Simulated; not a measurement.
# What HF and r²SCAN cost for InBNH2ClF

InBNH2ClF (SMILES [F][In][NH]BCl) has 7 atoms, and is taken here as neutral and with spin multiplicity 2. A run at the r²SCAN-D4/def2-SVP level (96 basis functions) took 1.7 s, on 2 threads of an Intel Xeon 6975P-C (Granite Rapids). Every run below took under ten seconds.

Neighbour distances include: In–F 2.08 Å, In–N 2.32 Å, B–Cl 1.74 Å, B–N 1.36 Å. Single points, computed with an electronic-structure code. Settings: unrestricted. Each one ran with 2 threads of an Intel Xeon 6975P-C (Granite Rapids).

| Method | Basis | Energy (hartree) | Wall time | Notes |
| --- | --- | --- | --- | --- |
| r²SCAN-D4 | def2-SVP (96 functions) | −830.73120 | 1.7 s | no search from other starts; core potential |
| HF | STO-3G (53 functions) | −6314.83259 | 0.82 s |  |

No ratio is drawn from the two times, since the runs differ in settings.

The r²SCAN-D4/def2-SVP run was launched with `dft run input.yaml --threads 2 --pin off --max-ram 4350MiB --events-out events.jsonl --progress --plain --runs-dir runs`.

Each time is the wall time of a single run on a shared host, where other jobs can slow it. The times of the program are those of a development build of December 2026. Unless noted, its times include a search for a lower state from other starts. Results belong to these settings; their convergence is not shown here.
